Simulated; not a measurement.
# The cost of calculations on GaBNH2

GaBNH2 has 5 atoms, and is taken here with a charge of +1 and with spin multiplicity 1. A run at the r²SCAN-D4/def2-SVP level (70 basis functions) finished in 2.9 s, on 1 thread of an Intel Xeon at 2.5 GHz (Skylake/Cascade Lake). Every run below took under ten seconds.

Neighbour distances: Ga–N 2.16 Å, B–N 1.25 Å, B–H 1.22 to 1.23 Å. Single points, computed with an electronic-structure code. Hardware for each run: 1 thread of an Intel Xeon at 2.5 GHz (Skylake/Cascade Lake).

| Method | Basis | Energy (hartree) | HOMO–LUMO gap (eV) | Wall time | Notes |
| --- | --- | --- | --- | --- | --- |
| r²SCAN-D4 | def2-SVP (70 functions) | −2004.92820 | 2.03 | 2.9 s | no search from other starts |
| HF | STO-3G (30 functions) | −1979.77171 | – | 2.7 s |  |

No ratio is drawn from the two times, since the runs differ in settings.

The r²SCAN-D4/def2-SVP run was launched with `dft run input.yaml --threads 1 --pin off --max-ram 2610MiB --events-out events.jsonl --progress --plain --runs-dir runs`.

Each time is the wall time of a single run on a host shared with other jobs, which makes it rough. The program was a development build of December 2026, and later builds may differ in speed. Unless noted, its times include a search for a lower state from other starts. The results hold for the settings shown, and need not be converged.
